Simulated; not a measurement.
# The cost of calculations on YIn14O24

The system is a supercell of composition YIn14O24 with a charge of −3 per cell. A run at the HSE06 level (39 atoms, 1×1×1 shifted k mesh) needed 78 s, on 8 threads of an Intel Xeon at 2.5 GHz (Skylake/Cascade Lake). Every run below took under five minutes.

Cell: 39 atoms, edges of 8.910 Å, angles of 109.5°, 13.96 Å³ per atom. Single points with forces, run with an electronic-structure code. Settings: no spin polarisation. Hardware for each run: 8 threads of an Intel Xeon at 2.5 GHz (Skylake/Cascade Lake).

| Method | Basis | k mesh | Gap (eV) | Largest force (eV/Å) | Wall time |
| --- | --- | --- | --- | --- | --- |
| LDA | PAW (an earlier set), 420 eV | 1×1×1 shifted | 3.25 | 0.551 | 19 s |
| PBE | PAW (an earlier set), 420 eV | 2×2×2 shifted | 2.21 | 0.042 | 18 s |
| r²SCAN | PAW (an earlier set), 500 eV | 1×1×1 shifted | 3.85 | 0.365 | 23 s |
| HSE06 | PAW (an earlier set), 420 eV | 1×1×1 shifted | 4.89 | 0.566 | 78 s |

No ratio to PBE is drawn for r²SCAN or HSE06, since the runs differ in settings. From LDA to HSE06 the gap goes from 3.25 to 4.89 eV.

The HSE06 run was launched with `dft run input.yaml --threads 8 --pin off --max-ram 19783MiB --backend cpu --events-out ev --progress --plain --runs-dir out`.

Each time is the wall time of a single run on a shared host, where other jobs can slow it. The times of the program are those of a development build of December 2026. Gaps lie between the cell's highest filled and lowest empty level on the k mesh. The 1×1×1 mesh is coarse, and a denser one would cost more. Results belong to these settings; their convergence is not shown here.
